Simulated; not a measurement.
C5H7AlO: results and run times by method

C5H7AlO (SMILES [CH3][AlH-]1[CH-][C][CH+][CH+][O]1) has 14 atoms, and is taken here as neutral and with spin multiplicity 1. A run at the CCSD(T)/def2-SVP level (137 basis functions) finished in 15 s, on 2 threads of an Intel Xeon 6975P-C (Granite Rapids). Every run below took under a minute.

Neighbour distances include: Al–O 1.84 Å, Al–C 1.96 to 2.38 Å, C–O 1.31 Å, C–C 1.24 to 1.41 Å. Single points, computed with an electronic-structure code. Each one ran with 2 threads of an Intel Xeon 6975P-C (Granite Rapids).

Method   Basis                       Energy (hartree)  Correlation energy (hartree)  Wall time  Notes
MP2      def2-TZVPP (326 functions)  −511.39642        −1.11632                      12 s       11 frozen orbitals
CCSD(T)  def2-SVP (137 functions)    −510.88565        −0.99750                      15 s       11 frozen orbitals

No cost ratio is given, since the runs differ in settings.

The CCSD(T)/def2-SVP run was launched with:
    dft run input.yaml --threads 2 --pin off --max-ram 5220MiB --events-out events.jsonl --progress --plain --runs-dir runs

Times are wall-clock times, each measured once on a shared host, where other jobs can slow it. The times of the program are those of a development build of December 2026. Unless noted, its times include a search for a lower state from other starts. Results belong to these settings; their convergence is not shown here.
